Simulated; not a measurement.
# Timings for AgCu3O2: PBEsol and HSE06

The system is a periodic cell of composition AgCu3O2. A run at the HSE06 level (48 atoms, 1×1×1 shifted k mesh) needed 27 s, on one NVIDIA GB300 GPU and 8 threads of an Arm Neoverse V2.

Cell: 48 atoms, edges of 8.706 Å, angles of 90°, 13.75 Å³ per atom. Single point with forces, populations and analysis of states, computed with an electronic-structure code. Settings: plane waves to 420 eV with PAW; a 1×1×1 shifted k mesh; no spin polarisation; symmetry off. HSE06 took 27 s on one NVIDIA GB300 GPU and 8 threads of an Arm Neoverse V2. Result: gap 2.40 eV, largest force 0.113 eV/Å.

At one k point in this cell, the results of HSE06 may be off.

Starting cell: 48 atoms, space group P1, edges of 8.687 Å, angles of 90°, 13.66 Å³ per atom. Relaxation of the atoms and part of the cell, computed with an electronic-structure code. Further output: populations. Settings: plane waves to 420 eV with PAW; a 1×1×1 shifted k mesh; no spin polarisation; symmetry off. PBEsol took 9.1 s on one NVIDIA GB300 GPU and 8 threads of an Arm Neoverse V2. Result: relaxed volume 13.75 Å³/atom, gap 0.93 eV.

The HSE06 run was launched with `dft run in.yaml --threads 8 --pin off --max-ram 118750MiB --runs-dir r --events-out ev --progress --plain --backend cuda --devices 0,`.

Each time is the wall time of a single run on a shared host, where other jobs can slow it. Other jobs may have used the GPU too. The program was a development build of December 2026, and later builds may differ in speed. Gaps are read on the k mesh, which can miss the band edges. The 1×1×1 mesh is coarse, and a denser one would cost more. Results belong to these settings; their convergence is not shown here.
